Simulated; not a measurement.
InNH4S: results and run times by method

InNH4S (SMILES S=[NH+][InH3-]) has 7 atoms, and is taken here as neutral and with spin multiplicity 1. A run at the r²SCAN-D4/def2-SVP level (78 basis functions) took 3.6 s, on 1 thread of an Intel Xeon at 2.5 GHz (Skylake/Cascade Lake). Every run below took under ten seconds.

Neighbour distances: In–N 2.21 Å, N–S 1.56 Å, In–H 1.68 to 1.71 Å, N–H 1.02 Å. Single points, run with an electronic-structure code. Hardware for each run: 1 thread of an Intel Xeon at 2.5 GHz (Skylake/Cascade Lake).

Method     Basis                    Energy (hartree)  Wall time  Notes
r²SCAN-D4  def2-SVP (78 functions)  −645.21057        3.6 s      no search from other starts; core potential
HF         STO-3G (45 functions)    −6132.02613       2.2 s

No cost ratio is given, since the runs differ in settings.

The r²SCAN-D4/def2-SVP run was launched with:
    dft run input.yaml --threads 1 --pin off --max-ram 2610MiB --events-out events.jsonl --progress --plain --runs-dir runs

Each time is the wall time of a single run on a shared host, where other jobs can slow it. The program was a development build of December 2026, and later builds may differ in speed. Unless noted, its times include a search for a lower state from other starts. Results belong to these settings; their convergence is not shown here.
